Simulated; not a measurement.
# How long does HSE06 take for Ba3Cd2As4?

The system is a crystal of composition Ba3Cd2As4. A run at the HSE06 level (9 atoms, 4×4×2 k mesh) took 2.0 min, on one NVIDIA H100 GPU and 2 threads of an AMD EPYC 7R13 (Zen 3).

Cell: 9 atoms, space group C2/m, edges of 8.897, 8.897 and 7.353 Å, angles of 111.5°, 111.5° and 30.1°, 30.01 Å³ per atom. Single points with forces, stress and bands on a path, run with an electronic-structure code. Settings: no spin polarisation.
- PBE (plane waves to 420 eV with PAW; 6×6×4 mesh): 35 s on 2 threads of an AMD EPYC 7R13 (Zen 3); no gap, pressure 0.7 GPa, largest force 0.158 eV/Å
- r²SCAN (plane waves to 500 eV with PAW; 6×6×4 mesh): 60 s on 2 threads of an AMD EPYC 7R13 (Zen 3); no gap, pressure 0.0 GPa, largest force 0.002 eV/Å
- HSE06 (plane waves to 420 eV with PAW; 4×4×2 mesh): 2.0 min on one NVIDIA H100 GPU and 2 threads of an AMD EPYC 7R13 (Zen 3); gap 0.01 eV, pressure −0.1 GPa, largest force 0.075 eV/Å

No ratio to PBE is drawn for r²SCAN or HSE06, since the runs differ in hardware or settings.

Starting cell: 9 atoms, space group C2/m, edges of 8.918, 8.918 and 7.387 Å, angles of 111.3°, 111.3° and 30.2°, 30.39 Å³ per atom. Relaxation of cell and atoms, computed with an electronic-structure code. Settings: plane waves to 500 eV with PAW; a 6×6×4 k mesh; no spin polarisation. r²SCAN took 2.8 min on 2 threads of an AMD EPYC 7R13 (Zen 3). Result: relaxed volume 30.01 Å³/atom, gap 0.06 eV.

The r²SCAN (relaxation) run was launched with `dft run input.yaml --threads 2 --pin off --max-ram 28569MiB --backend cpu --events-out ev --progress --plain --runs-dir out`.

Each time is the wall time of a single run on a host shared with other jobs, which makes it rough. Other jobs may have used the GPU too. The program was a development build of December 2026, and later builds may differ in speed. Gaps are read on the k mesh, which can miss the band edges. The results hold for the settings shown, and need not be converged.
